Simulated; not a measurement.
# Timings for CH5FGeN: LDA, CCSD(T) and more

CH5FGeN (SMILES C[NH][GeH][F]) has 9 atoms, and is taken here as neutral and with spin multiplicity 2. A run at the CCSD(T)/def2-TZVPP level (211 basis functions) needed 2.3 min, on 4 threads of an Intel Xeon 6975P-C (Granite Rapids). Every run below took under five minutes.

Neighbour distances include: Ge–F 1.75 Å, Ge–N 1.83 Å, C–N 1.45 Å, Ge–H 1.57 Å. Single points, computed with an electronic-structure code. Settings: unrestricted. Hardware for each run: 4 threads of an Intel Xeon 6975P-C (Granite Rapids).

| Method | Basis | Energy (hartree) | Correlation energy (hartree) | Dipole (D) | Wall time | Notes |
| --- | --- | --- | --- | --- | --- | --- |
| LDA | def2-TZVPP (211 functions) | −2268.16907 | – | – | 1.1 s |  |
| BLYP-D4 | def2-TZVPP (211 functions) | −2272.82477 | – | – | 1.6 s |  |
| B97M-V | def2-TZVPP (211 functions) | −2272.36646 | – | – | 5.5 s |  |
| r²SCAN-D4 | def2-TZVPP (211 functions) | −2272.69838 | – | 2.98 | 3.0 s | also forces |
| HSE06-D4 | def2-TZVPP (211 functions) | −2272.32499 | – | – | 2.7 s |  |
| PBE0-D4 | def2-TZVPP (211 functions) | −2272.33397 | – | – | 2.4 s |  |
| ωB97X-V | def2-TZVPP (211 functions) | −2272.54396 | – | – | 5.5 s |  |
| B2PLYP | def2-TZVPP (211 functions) | −2272.29791 | – | – | 3.6 s | 12 frozen orbitals |
| MP2 | def2-QZVPP (410 functions) | −2271.36765 | −1.18666 | – | 16 s | 12 frozen orbitals |
| RPA@PBE | def2-TZVPP (211 functions) | −2271.44759 | −1.38924 | – | 4.3 s | 12 frozen orbitals |
| CCSD(T) | def2-TZVPP (211 functions) | −2271.05658 | −0.92763 | – | 2.3 min | 12 frozen orbitals |

No ratio to LDA/def2-TZVPP is drawn for the higher levels, because of different settings or searches for a lower state.

The CCSD(T)/def2-TZVPP run was launched with `dft run in.yaml --threads 4 --pin off --events-out ev --progress --plain --max-ram 10444MiB`.

Times are wall-clock times, each measured once on a host shared with other jobs, which makes it rough. The program was a development build of December 2026, and later builds may differ in speed. Unless noted, its times include a search for a lower state from other starts. Results belong to these settings; their convergence is not shown here.
